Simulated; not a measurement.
# Timings for C6H6O2: BLYP, CCSD(T) and more

C6H6O2 (SMILES Oc1ccccc1O) has 14 atoms, and is taken here as neutral and with spin multiplicity 1. A run at the CCSD(T)/def2-TZVPP level (332 basis functions) took 14 s, on one NVIDIA H100 GPU and 2 threads of an AMD EPYC 7R13 (Zen 3). Every run below took under a minute.

Neighbour distances: C–O 1.35 to 1.37 Å, C–C 1.38 to 1.40 Å, O–H 0.96 Å, C–H 1.08 to 1.09 Å. Single points, run with an electronic-structure code. Each run used one NVIDIA H100 GPU and 2 threads of an AMD EPYC 7R13 (Zen 3).

| Method | Basis | Energy (hartree) | Correlation energy (hartree) | HOMO–LUMO gap (eV) | Dipole (D) | Wall time | Notes |
| --- | --- | --- | --- | --- | --- | --- | --- |
| BLYP-D4 | def2-TZVPP (332 functions) | −382.75993 | – | 4.19 | – | 3.3 s |  |
| revPBE-D4 | def2-TZVPP (332 functions) | −382.78272 | – | 4.23 | – | 2.3 s |  |
| B97M-V | def2-TZVPP (332 functions) | −382.81938 | – | 4.63 | – | 3.2 s |  |
| r²SCAN-D4 | def2-TZVPP (332 functions) | −382.64804 | – | 4.55 | 2.38 | 3.3 s | also forces |
| HSE06-D4 | def2-TZVPP (332 functions) | −382.40566 | – | 5.38 | – | 6.0 s |  |
| PBE0-D4 | def2-TZVPP (332 functions) | −382.42594 | – | 6.14 | – | 3.3 s |  |
| r²SCANh-D4 | def2-TZVPP (332 functions) | −382.62719 | – | 5.28 | – | 4.9 s |  |
| PBE-QIDH | def2-TZVPP (332 functions) | −382.35161 | – | – | – | 6.0 s | 8 frozen orbitals |
| MP2 | def2-QZVPP (636 functions) | −382.10545 | −1.51538 | – | – | 6.5 s | 8 frozen orbitals |
| RPA@PBE | def2-TZVPP (332 functions) | −382.68892 | −2.19219 | – | – | 4.2 s | 8 frozen orbitals |
| CCSD(T) | def2-TZVPP (332 functions) | −382.07779 | −1.50430 | – | – | 14 s | 8 frozen orbitals |

No ratio to BLYP-D4/def2-TZVPP is drawn for the higher levels, because of different settings or a GPU on a shared host.

The CCSD(T)/def2-TZVPP run was launched with `dft run in.yaml --threads 2 --pin off --events-out ev --progress --plain --max-ram 22528MiB --backend cuda --devices 0, --max-vram 18GiB`.

Times are wall-clock times, each measured once on a host shared with other jobs, which makes it rough. Other jobs may have used the GPU too. The program was a development build of December 2026, and later builds may differ in speed. Unless noted, its times include a search for a lower state from other starts. Results belong to these settings; their convergence is not shown here.
